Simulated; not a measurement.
# Ga2SbN3 at 2 levels of theory: results, times and hardware

The system is a crystal of composition Ga2SbN3. A run at the r²SCAN level (12 atoms, 6×6×6 k mesh) finished in 1.8 min, on 1 thread of an Intel Xeon Platinum 8375C (Ice Lake).

Cell: 12 atoms, space group Cc, edges of 6.213, 6.213 and 5.606 Å, angles of 99.6°, 99.6° and 124.8°, 13.83 Å³ per atom. Single points with forces and stress, run with an electronic-structure code. Settings: a 6×6×6 k mesh; no spin polarisation. Each run used 1 thread of an Intel Xeon Platinum 8375C (Ice Lake).

| Method | Basis | Gap (eV) | Pressure (GPa) | Largest force (eV/Å) | Wall time | Notes |
| --- | --- | --- | --- | --- | --- | --- |
| PBE | PAW, 420 eV | 1.05 | 0.0 | 0.002 | 5.6 min | also bands on a path, DOS, populations and fields on a grid |
| r²SCAN | PAW, 500 eV | 1.27 | −4.8 | 0.397 | 1.8 min |  |

No cost ratio is given, since the runs differ in settings.

The r²SCAN run was launched with `dft run input.yaml --threads 1 --pin off --max-ram 2560MiB --backend cpu --events-out ev --progress --plain --runs-dir out`.

Each time is the wall time of a single run on a shared host, where other jobs can slow it. The times of the program are those of a development build of December 2026. Gaps are read on the k mesh, which can miss the band edges. Results belong to these settings; their convergence is not shown here.
